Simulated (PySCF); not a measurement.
How long does TPSS take for TmOCl?

TmOCl has 3 atoms, and is taken here as neutral and with spin multiplicity 1. A run at the TPSS level (65 basis functions) finished in 2.1 s in PySCF, on 2 threads of an Arm Neoverse V2, building on an earlier run. Every run below took under ten seconds.

Neighbour distances: Tm–Cl 2.48 Å, Tm–O 1.79 Å. Single points with forces, computed with PySCF 2.14.0. Settings: Tm lcecp-1-SVP with ECP58, O def2-SVP, Cl def2-SVP (65 functions); density fitting; 12 f electrons in the core, outside the multiplicity; started from an earlier run. Each run used 2 threads of an Arm Neoverse V2.

Method  Energy (hartree)  HOMO–LUMO gap (eV)  Dipole (D)  Wall time
TPSS    −574.17398        2.43                7.04        2.1 s
HF      −572.62976        9.62                8.66        0.80 s

No ratio is drawn from the two times, because of a start from an earlier run.

The TPSS run was launched with:
    OMP_NUM_THREADS=2 python run.py

Each time is the wall time of a single run on a shared host, where other jobs can slow it. Results belong to these settings; their convergence is not shown here.
